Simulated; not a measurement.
# Timings for Zn10H30Se10: PBE, PBE0 and more

Zn10H30Se10 has 50 atoms, and is taken here with a charge of −1 and with spin multiplicity 2. A run at the PBE0-D4/def2-TZVP level (1140 basis functions) finished in 29 s, on one NVIDIA H100 GPU and 11 threads of an AMD EPYC 7R13 (Zen 3).

Neighbour distances: Zn–Se 2.44 to 2.90 Å, Zn–Zn 2.97 to 3.02 Å, Se–H 1.48 to 1.53 Å, Zn–H 1.56 to 1.79 Å. Single points, computed with an electronic-structure code. Settings: def2-TZVP (1140 functions); unrestricted; no search from other starts; density fitting. Each one ran with one NVIDIA H100 GPU and 11 threads of an AMD EPYC 7R13 (Zen 3).
- PBE-D4 (started from an earlier run): 11 s; energy −41821.43917 hartree
- PBE0-D4: 29 s; energy −41822.39871 hartree
- r²SCAN0-D4 (started from an earlier run): 34 s; energy −41827.00477 hartree

No ratio to PBE-D4 is drawn for PBE0-D4 or r²SCAN0-D4, because of different settings or a start from an earlier run.

The PBE0-D4 run was launched with `dft run in.yaml --threads 11 --pin off --events-out ev --progress --plain --max-ram 110592MiB --backend cuda --devices 0, --max-vram 75GiB`.

Times are wall-clock times, each measured once on a shared host, where other jobs can slow it. The times of the program are those of a development build of December 2026. Results belong to these settings; their convergence is not shown here.
